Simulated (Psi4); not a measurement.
# The cost of calculations on SnH2OCl

SnH2OCl (SMILES [OH][SnH][Cl]) has 5 atoms, and is taken here as neutral and with spin multiplicity 2. A run at the MP3/def2-SVPD level (98 basis functions) finished in 18 s in Psi4, on 1 thread of an Intel Xeon Platinum 8488C (Sapphire Rapids). Every run below took under a minute.

Neighbour distances: Sn–Cl 2.35 Å, Sn–O 1.96 Å, Sn–H 1.74 Å, O–H 0.96 Å. Single points, run with Psi4 1.11. Settings: unrestricted.

| Method | Basis | Energy (hartree) | Correlation energy (hartree) | Dipole (D) | Wall time | Hardware | Notes |
| --- | --- | --- | --- | --- | --- | --- | --- |
| SVWN5 | STO-3G (43 functions) | −6488.07904 | – | 2.44 | 3.6 s | 1 thread, Intel Xeon 6975P-C (Granite Rapids) |  |
| PKZB | def2-TZVPP (151 functions) | −750.17138 | – | 1.58 | 21 s | 1 thread, Intel Xeon Platinum 8488C (Sapphire Rapids) | density fitting; core potential |
| HF | def2-SVP (68 functions) | −748.69507 | – | 2.24 | 3.3 s | 1 thread, Intel Xeon 6975P-C (Granite Rapids) | core potential; also forces |
| ωB97X-3c | vDZP (49 functions) | −35.68996 | – | 2.05 | 6.9 s | 1 thread, Intel Xeon 6975P-C (Granite Rapids) | density fitting; core potential; also forces |
| DSD-PBEP86 | def2-SVPD (98 functions) | −749.83457 | – | – | 20 s | 1 thread, Intel Xeon Platinum 8488C (Sapphire Rapids) | 10 frozen orbitals; core potential; density fitting for correlation |
| MP3 | def2-SVPD (98 functions) | −749.18326 | −0.46719 | – | 18 s | 1 thread, Intel Xeon Platinum 8488C (Sapphire Rapids) | 10 frozen orbitals; core potential |

No ratio to SVWN5/STO-3G is drawn for the higher levels, since the runs differ in hardware or settings.

The MP3/def2-SVPD run was launched with `psi4 --qcschema input.json -n 1 --memory 1600MB`.

Each time is the wall time of a single run on a shared host, where other jobs can slow it. Results belong to these settings; their convergence is not shown here.
